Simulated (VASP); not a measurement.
# How long does r²SCAN take for LuAg3Te3?

The system is a crystal of composition LuAg3Te3. A run at the r²SCAN level (7 atoms, 8×8×8 k mesh) finished in 1.7 h in VASP, with 1 MPI rank on an Intel Xeon.

Cell: 7 atoms, space group I4mm, edges of 8.434 Å, angles of 142.2°, 142.2° and 54.5°, 31.96 Å³ per atom. Single points with forces and stress, run with VASP 6.6.1. Settings: an 8×8×8 k mesh; no spin polarisation.

| Method | Basis | Gap (eV) | Pressure (GPa) | Largest force (eV/Å) | Wall time | Hardware |
| --- | --- | --- | --- | --- | --- | --- |
| PBE | PAW (Ag, Lu, Te), 600 eV | none | 0.1 | 0.012 | 27 min | 1 MPI rank, AMD EPYC (Zen 5) |
| r²SCAN | PAW (Ag, Lu, Te), 660 eV | none | −0.6 | 0.155 | 1.7 h | 1 MPI rank, Intel Xeon |

No cost ratio is given, since the runs differ in hardware and settings. The time of r²SCAN includes a first step with PBE, which took 29 min.

Each step of the r²SCAN run was launched with `mpirun -np 1 vasp_std > vasp.out`.

Times are wall-clock times, each measured once on a shared host, where other jobs can slow it. The results hold for the settings shown, and need not be converged.
